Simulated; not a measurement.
# Timings for CH5MoNS2: BLYP and PBE0

CH5MoNS2 has 10 atoms, and is taken here with a charge of +1 and with spin multiplicity 2. A run at the PBE0/def2-TZVPD level (251 basis functions) took 38 s, on 2 threads of an Arm Neoverse V2. Every run below took under a minute.

Neighbour distances include: Mo–S 2.11 Å, Mo–N 1.90 Å, Mo–C 2.09 Å, N–H 1.02 Å. Single point, run with an electronic-structure code. Settings: def2-TZVPD (251 functions); unrestricted; core potential. PBE0 took 38 s on 2 threads of an Arm Neoverse V2. Result: energy −959.91668 hartree.

Another geometry was used too. Neighbour distances include: Mo–S 2.10 Å, Mo–N 1.90 Å, Mo–C 2.10 Å, N–H 1.01 Å. Single point with forces, computed with an electronic-structure code. Settings: def2-mTZVPP (155 functions); unrestricted; core potential. BLYP-D3(BJ) took 11 s on 4 threads of an Arm Neoverse V1. Result: energy −960.29537 hartree.

The PBE0/def2-TZVPD run was launched with `dft run input.yaml --threads 2 --pin off --max-ram 5220MiB --events-out events.jsonl --progress --plain --runs-dir runs`.

Times are wall-clock times, each measured once on a host shared with other jobs, which makes it rough. The program was a development build of December 2026, and later builds may differ in speed. Unless noted, its times include a search for a lower state from other starts. Results belong to these settings; their convergence is not shown here.
